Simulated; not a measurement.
# The cost of calculations on AlPH6

AlPH6 has 8 atoms, and is taken here with a charge of +1 and with spin multiplicity 2. A run at the CCSD(T)/def2-TZVPP level (168 basis functions) took 32 s, on 4 threads of an Arm Neoverse V1. Every run below took under a minute.

Neighbour distances: Al–P 2.51 Å, P–H 1.41 Å, Al–H 1.60 Å. Single points, run with an electronic-structure code. Settings: unrestricted. Each run used 4 threads of an Arm Neoverse V1.

| Method | Basis | Energy (hartree) | Correlation energy (hartree) | Wall time | Notes |
| --- | --- | --- | --- | --- | --- |
| PBE-D4 | def2-TZVPP (168 functions) | −586.70510 | – | 6.5 s |  |
| r²SCAN-D4 | def2-TZVPP (168 functions) | −586.95310 | – | 15 s |  |
| B3LYP-D4 | def2-TZVPP (168 functions) | −587.06585 | – | 10 s |  |
| PBE0-D4 | def2-TZVPP (168 functions) | −586.75653 | – | 9.5 s |  |
| ωB97M-V | def2-TZVPP (168 functions) | −586.93130 | – | 32 s |  |
| B2PLYP | def2-TZVPP (168 functions) | −586.74944 | – | 12 s | 10 frozen orbitals |
| MP2 | def2-QZVPP (320 functions) | −586.06960 | −0.25962 | 42 s | 10 frozen orbitals |
| CCSD(T) | def2-TZVPP (168 functions) | −586.09240 | −0.30073 | 32 s | 10 frozen orbitals |

No ratio to PBE-D4/def2-TZVPP is drawn for the higher levels, because of different settings or searches for a lower state.

The CCSD(T)/def2-TZVPP run was launched with `dft run in.yaml --threads 4 --pin off --events-out ev --progress --plain --max-ram 10444MiB`.

Times are wall-clock times, each measured once on a shared host, where other jobs can slow it. The program was a development build of December 2026, and later builds may differ in speed. Unless noted, its times include a search for a lower state from other starts. The results hold for the settings shown, and need not be converged.
